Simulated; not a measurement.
The cost of calculations on Ru5

Ru5 has 5 atoms, and is taken here with a charge of +1 and with spin multiplicity 2. A run at the RPA@PBE/def2-TZVP level (200 basis functions) took 21 s, on 4 threads of an Arm Neoverse V2, building on an earlier run. Every run below took under five minutes.

Neighbour distances: Ru–Ru 2.27 to 3.21 Å. Single points, computed with an electronic-structure code. Settings: def2-TZVP (200 functions); unrestricted; no search from other starts; core potential; started from an earlier run.

Method     Energy (hartree)  Correlation energy (hartree)  Wall time  Hardware                    Notes
PBE-D4     −474.51862        –                             31 s       4 threads, Arm Neoverse N1
B97M-V     −474.22268        –                             2.3 min    4 threads, Arm Neoverse V2
r²SCAN-D4  −474.50481        –                             70 s       4 threads, Arm Neoverse V2
HF         −470.14205        –                             33 s       4 threads, Arm Neoverse V2
PBE0-D4    −474.15918        –                             52 s       4 threads, Arm Neoverse V2
ωB97M-V    −473.67557        –                             4.0 min    4 threads, Arm Neoverse V2
MP2        −472.44720        −2.30517                      30 s       4 threads, Arm Neoverse V2  no frozen orbitals
RPA@PBE    −473.34063        −3.74553                      21 s       4 threads, Arm Neoverse V2  no frozen orbitals

No ratio to PBE-D4 is drawn for the higher levels, since the runs differ in hardware. ⟨S²⟩ of the unrestricted determinant reaches 6.89, against 0.75 for a pure spin state.

The RPA@PBE run was launched with:
    dft run in.yaml --threads 4 --pin off --events-out ev --progress --plain --max-ram 4787MiB

Each time is the wall time of a single run on a host shared with other jobs, which makes it rough. The times of the program are those of a development build of December 2026. The results hold for the settings shown, and need not be converged.
